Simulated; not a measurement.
# How long does r²SCANh take for CH4AlFSSi?

CH4AlFSSi (SMILES F[SiH2][C]([AlH2])=S) has 9 atoms, and is taken here as neutral and with spin multiplicity 1. A geometry optimisation at the r²SCANh/def2-SVP level (102 basis functions) took 90 s, on 2 threads of an Arm Neoverse V2.

Neighbour distances at the start include: Si–F 1.72 Å, C–S 1.45 Å, Si–C 1.82 Å, Al–C 1.99 Å. Geometry optimisations, computed with an electronic-structure code. Settings: def2-SVP (102 functions).
- PBE-D4: 21 s on 4 threads of an Arm Neoverse V1; energy −1069.48331 hartree, dipole 1.85 D
- r²SCANh: 90 s on 2 threads of an Arm Neoverse V2; energy −1069.92843 hartree, dipole 1.85 D

No cost ratio is given, since the runs differ in hardware and settings.

The r²SCANh run was launched with `dft run input.yaml --threads 2 --pin off --max-ram 3072MiB --backend cpu --events-out ev --progress --plain --runs-dir out`.

Times are wall-clock times, each measured once on a shared host, where other jobs can slow it. The program was a development build of December 2026, and later builds may differ in speed. Unless noted, its times include a search for a lower state from other starts. Results belong to these settings; their convergence is not shown here.
